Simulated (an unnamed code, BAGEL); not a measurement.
# The cost of calculations on C3H4FN

C3H4FN (SMILES N#CCCF) has 9 atoms, and is taken here as neutral and with spin multiplicity 3, which need not be its ground state. A run at the r²SCAN-D4/def2-SVP level (90 basis functions) finished in 3.3 s in the unnamed code, on 2 threads of an Intel Xeon Platinum 8375C (Ice Lake).

Neighbour distances: C–F 1.37 Å, C–N 1.14 Å, C–C 1.44 to 1.53 Å, C–H 1.09 Å. Single point, run with the unnamed code. Settings: def2-SVP (90 functions); unrestricted; no search from other starts. r²SCAN-D4 took 3.3 s on 2 threads of an Intel Xeon Platinum 8375C (Ice Lake). Result: energy −270.69496 hartree.

Another geometry was used too. Neighbour distances: C–F 1.37 Å, C–N 1.14 Å, C–C 1.44 to 1.53 Å, C–H 1.09 to 1.10 Å. Single point, run with BAGEL 1.2.2. Settings: def2-SVP (90 functions); unrestricted; density fitting with qzvpp-jkfit. HF took 11 s on 1 thread of an Arm Neoverse V1. Result: energy −269.34774 hartree, dipole 0.97 D.

The r²SCAN-D4 run was launched with `dft run input.yaml --threads 2 --pin off --max-ram 4350MiB --events-out events.jsonl --progress --plain --runs-dir runs`.

Each time is the wall time of a single run on a shared host, where other jobs can slow it. The unnamed code was a development build of December 2026, and later builds may differ in speed. Results belong to these settings; their convergence is not shown here.
